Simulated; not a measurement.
# LiBa6Nb2IrO12Cl2 at 2 levels of theory: results, times and hardware

The system is a periodic cell of composition LiBa6Nb2IrO12Cl2. A run at the r²SCAN level (24 atoms, 4×4×2 k mesh) needed 8.3 min, on 2 threads of an Intel Xeon at 2.5 GHz (Skylake/Cascade Lake). Every run below took under ten minutes.

Cell: 24 atoms, edges of 5.980, 6.265 and 14.996 Å, angles of 82.7°, 90° and 61.5°, 20.36 Å³ per atom. Single points with forces, stress, populations and field gradients, computed with an electronic-structure code. Settings: a 4×4×2 k mesh; no spin polarisation. Each run used 2 threads of an Intel Xeon at 2.5 GHz (Skylake/Cascade Lake).
- PBE (plane waves to 420 eV with PAW): 6.5 min; gap 1.60 eV, pressure −1.9 GPa, largest force 0.516 eV/Å
- r²SCAN (plane waves to 500 eV with PAW; also fields on a grid): 8.3 min; gap 1.94 eV, pressure −3.7 GPa, largest force 0.842 eV/Å

No ratio is drawn from the two times, since the runs differ in settings. The forces show that the atoms are well away from equilibrium.

The r²SCAN run was launched with `dft run input.yaml --threads 2 --pin off --max-ram 5120MiB --backend cpu --events-out ev --progress --plain --runs-dir out`.

Times are wall-clock times, each measured once on a host shared with other jobs, which makes it rough. The times of the program are those of a development build of December 2026. Gaps are read on the k mesh, which can miss the band edges. Results belong to these settings; their convergence is not shown here.
